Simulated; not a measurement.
# The cost of calculations on C2H7AlClInSi

C2H7AlClInSi (SMILES [SiH3][AlH][C]([InH2])=CCl) has 13 atoms, and is taken here as neutral and with spin multiplicity 1. A run at the CCSD(T)/def2-TZVPP level (336 basis functions) finished in 18 s, on one NVIDIA H100 GPU and 2 threads of an AMD EPYC 7R13 (Zen 3). Every run below took under a minute.

Neighbour distances include: In–C 2.17 Å, Al–Si 2.46 Å, C–Cl 1.77 Å, Al–C 1.92 Å. Single points, run with an electronic-structure code. Settings: core potential. Hardware for each run: one NVIDIA H100 GPU and 2 threads of an AMD EPYC 7R13 (Zen 3).

| Method | Basis | Energy (hartree) | Correlation energy (hartree) | HOMO–LUMO gap (eV) | Dipole (D) | Wall time | Notes |
| --- | --- | --- | --- | --- | --- | --- | --- |
| LDA | def2-TZVPP (336 functions) | −1257.89851 | – | 2.97 | – | 3.2 s |  |
| revPBE-D4 | def2-TZVPP (336 functions) | −1262.54213 | – | 3.07 | – | 3.1 s |  |
| B97M-V | def2-TZVPP (336 functions) | −1262.44096 | – | 3.33 | – | 4.0 s |  |
| r²SCAN-D4 | def2-TZVPP (336 functions) | −1262.61885 | – | 3.40 | 1.71 | 4.0 s | also forces |
| HSE06-D4 | def2-TZVPP (336 functions) | −1262.17257 | – | 4.10 | – | 2.7 s |  |
| PBE0-D4 | def2-TZVPP (336 functions) | −1262.19996 | – | 4.85 | – | 2.5 s |  |
| r²SCAN0-D4 | def2-TZVPP (336 functions) | −1262.56327 | – | 5.08 | – | 3.1 s |  |
| B2PLYP | def2-TZVPP (336 functions) | −1262.01595 | – | – | – | 5.5 s | 21 frozen orbitals |
| MP2 | def2-QZVPP (616 functions) | −1260.65107 | −1.25251 | – | – | 7.5 s | 21 frozen orbitals |
| RPA@PBE | def2-TZVPP (336 functions) | −1260.96012 | −1.68570 | – | – | 4.0 s | 21 frozen orbitals |
| CCSD(T) | def2-TZVPP (336 functions) | −1260.48124 | −1.11588 | – | – | 18 s | 21 frozen orbitals |

No ratio to LDA/def2-TZVPP is drawn for the higher levels, because of different settings or a GPU on a shared host.

The CCSD(T)/def2-TZVPP run was launched with `dft run in.yaml --threads 2 --pin off --events-out ev --progress --plain --max-ram 22528MiB --backend cuda --devices 0, --max-vram 18GiB`.

Each time is the wall time of a single run on a host shared with other jobs, which makes it rough. Other jobs may have used the GPU too. The program was a development build of December 2026, and later builds may differ in speed. Unless noted, its times include a search for a lower state from other starts. The results hold for the settings shown, and need not be converged.
